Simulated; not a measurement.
# How long does CCSD(T) take for SiH3Cl3F2?

SiH3Cl3F2 has 9 atoms, and is taken here as neutral and with spin multiplicity 1. A run at the CCSD(T)/def2-TZVPP level (272 basis functions) needed 2.6 min, on 8 threads of an Arm Neoverse V2.

Neighbour distances: Si–Cl 2.04 to 2.09 Å, Si–F 1.83 Å, Si–H 1.63 Å, F–H 1.08 Å. No bond of normal length joins SiHCl3F, HF and H, which come within 0.97 Å. The geometry comes from a search for a transition state. Single points, computed with an electronic-structure code. Each run used 8 threads of an Arm Neoverse V2.

| Method | Basis | Energy (hartree) | Correlation energy (hartree) | HOMO–LUMO gap (eV) | Wall time | Notes |
| --- | --- | --- | --- | --- | --- | --- |
| BLYP-D4 | def2-TZVPP (272 functions) | −1871.83053 | – | – | 1.4 s |  |
| PBE-D4 | def2-TZVPP (272 functions) | −1870.95733 | – | – | 1.3 s |  |
| B97M-V | def2-TZVPP (272 functions) | −1871.33791 | – | – | 4.9 s |  |
| r²SCAN-D4 | def2-TZVPP (272 functions) | −1871.65618 | – | – | 2.8 s |  |
| HF | STO-3G (49 functions) | −1847.15511 | – | – | 0.15 s |  |
| B3LYP-D4 | def2-TZVPP (272 functions) | −1871.92083 | – | – | 2.0 s |  |
| PBE0-D4 | def2-TZVPP (272 functions) | −1871.08752 | – | 7.32 | 2.5 s |  |
| ωB97M-V | def2-TZVPP (272 functions) | −1871.70327 | – | – | 5.5 s |  |
| B2PLYP | def2-TZVPP (272 functions) | −1871.22464 | – | – | 3.5 s | 22 frozen orbitals |
| MP2 | def2-QZVPP (484 functions) | −1869.71332 | −1.38837 | – | 12 s | 22 frozen orbitals |
| RPA@PBE | def2-TZVPP (272 functions) | −1870.17297 | −1.99076 | – | 3.3 s | 22 frozen orbitals |
| CCSD(T) | def2-TZVPP (272 functions) | −1869.63320 | −1.36451 | – | 2.6 min | 22 frozen orbitals |

With matching settings and hardware, B2PLYP/def2-TZVPP took about 2.7 times as long as PBE-D4/def2-TZVPP, RPA@PBE/def2-TZVPP about 2.5 times and CCSD(T)/def2-TZVPP about 120 times. No ratio to PBE-D4/def2-TZVPP is drawn for MP2/def2-QZVPP, since the runs differ in settings.

The CCSD(T)/def2-TZVPP run was launched with `dft run in.yaml --threads 8 --pin off --events-out ev --progress --plain --max-ram 19148MiB`.

Each time is the wall time of a single run on a shared host, where other jobs can slow it. The program was a development build of December 2026, and later builds may differ in speed. Unless noted, its times include a search for a lower state from other starts. Results belong to these settings; their convergence is not shown here.
